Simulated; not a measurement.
# SnS2 at 6 levels of theory: results, times and hardware

The system is a crystal of composition SnS2. A run at the HSE06 level (6 atoms, 4×4×4 k mesh) finished in 74 s, on 4 threads of an Arm Neoverse N1.

Cell: 6 atoms, space group I-42d, edges of 6.482 Å, angles of 125.6°, 125.6° and 80.6°, 28.97 Å³ per atom. Single points with forces and stress, computed with an electronic-structure code. Settings: no spin polarisation.

| Method | Basis | k mesh | Gap (eV) | Pressure (GPa) | Largest force (eV/Å) | Wall time | Hardware | Notes |
| --- | --- | --- | --- | --- | --- | --- | --- | --- |
| PBE | PAW, 420 eV | 6×6×6 | 1.94 | 1.9 | 0.245 | 8.5 s | 2 threads, Arm Neoverse V2 | also bands on a path |
| PBEsol | PAW, 420 eV | 4×4×4 | 1.85 | −0.2 | 0.067 | 2.9 s | 4 threads, Arm Neoverse N1 |  |
| r²SCAN | PAW, 500 eV | 6×6×6 | 2.35 | 0.0 | 0.001 | 17 s | 2 threads, Arm Neoverse V2 | also bands on a path |
| HSE06 | PAW, 420 eV | 4×4×4 | 2.97 | −0.3 | 0.158 | 74 s | 4 threads, Arm Neoverse N1 |  |
| PBE0 | PAW, 420 eV | 4×4×4 | 3.65 | −0.4 | 0.177 | 6.6 min | 4 threads, Intel Xeon at 2.5 GHz (Skylake/Cascade Lake) | also bands on a path |

On like hardware and at like settings, HSE06 took about 26 times as long as PBEsol. No ratio to PBEsol is drawn for r²SCAN or PBE0, since the runs differ in hardware and settings. The gap is 1.12 eV wider with HSE06 than with PBEsol.

Starting cell: 6 atoms, space group I-42d, edges of 6.456 Å, angles of 125.4°, 125.4° and 80.9°, 28.75 Å³ per atom. Relaxations of cell and atoms, run with an electronic-structure code. Settings: a 6×6×6 k mesh; no spin polarisation.

| Method | Basis | Relaxed volume (Å³/atom) | Gap (eV) | Wall time | Hardware | Notes |
| --- | --- | --- | --- | --- | --- | --- |
| RPBE | PAW (an earlier set), 420 eV | 33.85 | 1.99 | 34 s | 4 threads, Intel Xeon Platinum 8259CL (Cascade Lake) |  |
| r²SCAN | PAW, 500 eV | 29.02 | 2.35 | 89 s | 1 thread, Intel Xeon at 2.7 GHz | also fields on a grid |

No ratio is drawn from the two times, since the runs differ in hardware and settings.

The HSE06 run was launched with `dft run input.yaml --threads 4 --pin off --max-ram 4608MiB --backend cpu --events-out ev --progress --plain --runs-dir out`.

Each time is the wall time of a single run on a host shared with other jobs, which makes it rough. The program was a development build of December 2026, and later builds may differ in speed. Gaps are read on the k mesh, which can miss the band edges. Results belong to these settings; their convergence is not shown here.
